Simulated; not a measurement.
C3H5FOSi: results and run times by method

C3H5FOSi (SMILES FCOC1=C[SiH2]1) has 11 atoms, and is taken here as neutral and with spin multiplicity 1. A run at the CCSD(T)/def2-TZVPP level (267 basis functions) needed 3.3 min, on 4 threads of an Arm Neoverse V2.

Neighbour distances include: Si–C 1.81 Å, C–F 1.37 Å, C–O 1.34 to 1.39 Å, C–C 1.33 Å. Single points, run with an electronic-structure code. Each one ran with 4 threads of an Arm Neoverse V2.

Method     Basis                       Energy (hartree)  Correlation energy (hartree)  HOMO–LUMO gap (eV)  Dipole (D)  Wall time  Notes
PBE-D4     def2-TZVPP (267 functions)  −581.46650        –                             5.37                1.32        2.2 s      also forces
r²SCAN-D4  def2-TZVPP (267 functions)  −581.76047        –                             5.87                1.38        4.1 s      also forces
PBE0-D4    def2-TZVPP (267 functions)  −581.50094        –                             7.35                –           2.8 s
ωB97M-V    def2-TZVPP (267 functions)  −581.81531        –                             11.22               1.46        10 s       also forces
ωB97X-V    def2-TZVPP (267 functions)  −581.79331        –                             11.60               –           7.0 s
B2PLYP     def2-TZVPP (267 functions)  −581.60396        –                             –                   –           4.9 s      10 frozen orbitals
MP2        def2-QZVPP (505 functions)  −580.97328        −1.15784                      –                   –           21 s       10 frozen orbitals
CCSD(T)    def2-TZVPP (267 functions)  −580.94818        −1.15458                      –                   –           3.3 min    10 frozen orbitals

With matching settings and hardware, r²SCAN-D4/def2-TZVPP took about 1.8 times as long as PBE-D4/def2-TZVPP, and ωB97M-V/def2-TZVPP about 4.4 times. No ratio to PBE-D4/def2-TZVPP is drawn for the other higher levels, since the runs differ in settings.

The CCSD(T)/def2-TZVPP run was launched with:
    dft run in.yaml --threads 4 --pin off --events-out ev --progress --plain --max-ram 10444MiB

Times are wall-clock times, each measured once on a shared host, where other jobs can slow it. The times of the program are those of a development build of December 2026. Unless noted, its times include a search for a lower state from other starts. The results hold for the settings shown, and need not be converged.
